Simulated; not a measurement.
CuZnNO: results and run times by method

CuZnNO (SMILES O=[N][Zn][Cu]) has 4 atoms, and is taken here as neutral and with spin multiplicity 3, which need not be its ground state. A run at the CCSD(T)/def2-TZVP level (155 basis functions) needed 11 min, on 2 threads of an Arm Neoverse V2.

Neighbour distances: Cu–Zn 2.21 Å, Zn–N 1.89 Å, N–O 1.21 Å. Single points, computed with an electronic-structure code. Settings: unrestricted. Hardware for each run: 2 threads of an Arm Neoverse V2.

Method   Basis                       Energy (hartree)  Correlation energy (hartree)  Dipole (D)  Wall time  Notes
PBE0     def2-TZVPD (176 functions)  −3549.24898       –                             5.29        7.8 s      also forces
CCSD(T)  def2-TZVP (155 functions)   −3547.65708       −1.61575                      –           11 min     12 frozen orbitals

No ratio is drawn from the two times, since the runs differ in settings.

The CCSD(T)/def2-TZVP run was launched with:
    dft run input.yaml --threads 2 --pin off --max-ram 4350MiB --events-out events.jsonl --progress --plain --runs-dir runs

Each time is the wall time of a single run on a host shared with other jobs, which makes it rough. The times of the program are those of a development build of December 2026. Unless noted, its times include a search for a lower state from other starts. Results belong to these settings; their convergence is not shown here.
